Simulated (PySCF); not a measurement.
# How long does B3LYP take for C3H8FNSi?

C3H8FNSi (SMILES C=C(CF)[SiH2]N) has 14 atoms, and is taken here as neutral and with spin multiplicity 1. An NMR calculation at the B3LYP/pcSseg-1 level (149 basis functions) took 12 s in PySCF, on 1 thread of an Arm Neoverse V2.

Neighbour distances include: Si–N 1.73 Å, Si–C 1.88 Å, C–F 1.37 Å, C–C 1.34 to 1.50 Å. NMR calculations, run with PySCF 2.14.0 (with in-house routines). Settings: pcSseg-1 (149 functions); density fitting. Each one ran with 1 thread of an Arm Neoverse V2.

| Method | Mean C shielding (ppm) | Mean H shielding (ppm) | HOMO–LUMO gap (eV) | Wall time |
| --- | --- | --- | --- | --- |
| BP86 | 55.5 | 27.17 | 4.56 | 15 s |
| PBE | 55.8 | 27.10 | 4.53 | 16 s |
| B3LYP | 54.3 | 27.39 | 6.48 | 12 s |
| LC-ωPBE | 61.8 | 27.32 | 12.02 | 23 s |
| PBE0 | 60.2 | 27.22 | 6.92 | 13 s |

On like hardware and at like settings, B3LYP took about 0.73 times as long as PBE. A ratio under one can come from fewer iterations or a quieter host. No ratio to PBE is drawn for LC-ωPBE or PBE0, because of possibly different loads on the hosts.

Times are wall-clock times, each measured once on a shared host, where other jobs can slow it. The results hold for the settings shown, and need not be converged.
